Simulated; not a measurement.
# How long does CCSD(T) take for BGeH5S?

BGeH5S (SMILES S[BH][GeH3]) has 8 atoms, and is taken here as neutral and with spin multiplicity 1. A run at the CCSD(T)/def2-TZVP level (146 basis functions) needed 9.3 s, on 2 threads of an Intel Xeon 6975P-C (Granite Rapids). Every run below took under ten seconds.

Neighbour distances include: B–Ge 2.06 Å, B–S 1.77 Å, Ge–H 1.55 to 1.56 Å, S–H 1.37 Å. Single points, computed with an electronic-structure code. Each run used 2 threads of an Intel Xeon 6975P-C (Granite Rapids).
- PBE0 (def2-TZVPD, 182 functions; also forces): 4.2 s; energy −2502.63546 hartree, HOMO–LUMO gap 6.35 eV, dipole 0.59 D
- CCSD(T) (def2-TZVP, 146 functions; 15 frozen orbitals): 9.3 s; energy −2501.11629 hartree, correlation energy −0.59660 hartree

No cost ratio is given, since the runs differ in settings.

Another geometry was used too. Neighbour distances include: B–Ge 2.00 Å, B–S 1.75 Å, Ge–H 1.49 to 1.50 Å, S–H 1.34 Å. Single point, run with an electronic-structure code. Settings: def2-SVP (89 functions); no search from other starts. r²SCAN-D4 took 0.70 s on 2 threads of an Intel Xeon 6975P-C (Granite Rapids). Result: energy −2502.59535 hartree, HOMO–LUMO gap 5.03 eV.

The CCSD(T)/def2-TZVP run was launched with `dft run input.yaml --threads 2 --pin off --max-ram 4350MiB --events-out events.jsonl --progress --plain --runs-dir runs`.

Each time is the wall time of a single run on a host shared with other jobs, which makes it rough. The times of the program are those of a development build of December 2026. Unless noted, its times include a search for a lower state from other starts. The results hold for the settings shown, and need not be converged.
